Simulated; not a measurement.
# The cost of calculations on C2H6FGe

C2H6FGe (SMILES [CH3][GeH+][CH2]F) has 10 atoms, and is taken here with a charge of +1 and with spin multiplicity 1. A run at the CCSD(T)/def2-SVP level (104 basis functions) finished in 18 s, on 2 threads of an Intel Xeon at 2.5 GHz (Skylake/Cascade Lake). Every run below took under a minute.

Neighbour distances: Ge–C 1.92 to 1.96 Å, C–F 1.36 Å, Ge–H 1.54 Å, C–H 1.10 to 1.11 Å. Single points, computed with an electronic-structure code. Each run used 2 threads of an Intel Xeon at 2.5 GHz (Skylake/Cascade Lake).
- PBE0 (def2-TZVPD, 222 functions; also forces): 15 s; energy −2255.97489 hartree, HOMO–LUMO gap 5.65 eV
- MP2 (def2-TZVPP, 225 functions; 12 frozen orbitals): 9.9 s; energy −2254.64525 hartree, correlation energy −0.82436 hartree
- CCSD(T) (def2-SVP, 104 functions; 12 frozen orbitals): 18 s; energy −2254.06760 hartree, correlation energy −0.72785 hartree

No ratio to PBE0/def2-TZVPD is drawn for MP2/def2-TZVPP or CCSD(T)/def2-SVP, since the runs differ in settings.

Another geometry was used too. Neighbour distances: Ge–C 1.97 to 2.03 Å, C–F 1.36 Å, Ge–H 1.55 Å, C–H 1.09 to 1.10 Å. Single point, computed with an electronic-structure code. Settings: def2-SVP (104 functions); no search from other starts. r²SCAN-D4 took 3.3 s on 2 threads of an Intel Xeon at 2.5 GHz (Skylake/Cascade Lake). Result: energy −2255.84794 hartree.

The CCSD(T)/def2-SVP run was launched with `dft run input.yaml --threads 2 --pin off --max-ram 4350MiB --events-out events.jsonl --progress --plain --runs-dir runs`.

Each time is the wall time of a single run on a host shared with other jobs, which makes it rough. The program was a development build of December 2026, and later builds may differ in speed. Unless noted, its times include a search for a lower state from other starts. Results belong to these settings; their convergence is not shown here.
